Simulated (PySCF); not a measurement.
What CAM-B3LYP and PBE0 cost for C3H8O3Si2

C3H8O3Si2 (SMILES CC#C[Si](O)(O)O[SiH3]) has 16 atoms, and is taken here as neutral and with spin multiplicity 1. An NMR calculation at the PBE0/pcSseg-1 level (190 basis functions) took 39 s in PySCF, on 1 thread of an Intel Xeon at 2.6 GHz. Every run below took under a minute.

Neighbour distances include: Si–O 1.62 to 1.63 Å, Si–C 1.85 Å, C–C 1.20 to 1.45 Å, Si–H 1.46 Å. NMR calculations with field gradients, computed with PySCF 2.14.0 (with in-house routines). Settings: density fitting. Each run used 1 thread of an Intel Xeon at 2.6 GHz.

Method     Basis                     Mean C shielding (ppm)  Mean H shielding (ppm)  HOMO–LUMO gap (eV)  Wall time  Notes
CAM-B3LYP  MINI (56 functions)       176.0                   28.63                   11.25               9.3 s      continuum solvent, chloroform
PBE0       pcSseg-1 (190 functions)  122.0                   28.53                   8.13                39 s       also fields on a grid

No cost ratio is given, since the runs differ in settings.

Each time is the wall time of a single run on a host shared with other jobs, which makes it rough. The results hold for the settings shown, and need not be converged.
